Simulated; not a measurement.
# Timings for VGe3: PBE and r²SCAN

The system is a crystal of composition VGe3. A run at the r²SCAN level (4 atoms, 10×10×8 k mesh) took 36 s, on 1 thread of an Intel Xeon Platinum 8259CL (Cascade Lake). Every run below took under five minutes.

Cell: 4 atoms, space group P4/mmm, edges of 3.489, 3.489 and 5.313 Å, angles of 90°, 16.17 Å³ per atom. Single points with forces and stress, computed with an electronic-structure code. Settings: a 10×10×8 k mesh; no spin polarisation. Hardware for each run: 1 thread of an Intel Xeon Platinum 8259CL (Cascade Lake).

| Method | Basis | Gap (eV) | Pressure (GPa) | Largest force (eV/Å) | Wall time | Notes |
| --- | --- | --- | --- | --- | --- | --- |
| PBE | PAW, 420 eV | none | 0.0 | 0.000 | 89 s | also bands on a path, DOS, Bader charges, populations and fields on a grid |
| r²SCAN | PAW, 500 eV | none | −3.0 | 0.045 | 36 s |  |

No ratio is drawn from the two times, since the runs differ in settings.

The r²SCAN run was launched with `dft run input.yaml --threads 1 --pin off --max-ram 2560MiB --backend cpu --events-out ev --progress --plain --runs-dir out`.

Times are wall-clock times, each measured once on a host shared with other jobs, which makes it rough. The times of the program are those of a development build of December 2026. Results belong to these settings; their convergence is not shown here.
